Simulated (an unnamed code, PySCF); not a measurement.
C4H9O: results and run times by method

C4H9O (SMILES CCCC=[OH+]) has 14 atoms, and is taken here with a charge of +1 and with spin multiplicity 1. A run at the PBE0-D3(BJ)/def2-TZVP level (209 basis functions) needed 8.6 s in PySCF, on 1 thread of an AMD EPYC 7B13 (Zen 3).

Neighbour distances: C–O 1.26 Å, C–C 1.45 to 1.57 Å, O–H 0.98 Å, C–H 1.10 to 1.11 Å. Single points, computed with PySCF 2.14.0 (with in-house routines). Settings: def2-TZVP (209 functions); density fitting. Hardware for each run: 1 thread of an AMD EPYC 7B13 (Zen 3).

Method        Energy (hartree)  HOMO–LUMO gap (eV)  Wall time
BLYP-D3(BJ)   −232.77936        3.72                23 s
OPBE          −232.76208        3.73                20 s
PBE0-D3(BJ)   −232.59253        6.17                8.6 s
ωB97X-D3(BJ)  −232.96361        11.04               10 s

On like hardware and at like settings, PBE0-D3(BJ) took about 0.38 times as long as BLYP-D3(BJ). A ratio under one can come from fewer iterations or a quieter host.

Another geometry was used too. Neighbour distances: C–O 1.26 Å, C–C 1.44 to 1.58 Å, O–H 0.98 Å, C–H 1.09 Å. Single point, computed with the unnamed code. Settings: def2-SVP (115 functions); no search from other starts. r²SCAN-D4 result: energy −232.45818 hartree.

The r²SCAN-D4/def2-SVP run was launched with:
    dft run input.yaml --threads 2 --pin off --max-ram 4350MiB --events-out events.jsonl --progress --plain --runs-dir runs

Times are wall-clock times, each measured once on a host shared with other jobs, which makes it rough. The unnamed code was a development build of December 2026. Results belong to these settings; their convergence is not shown here.
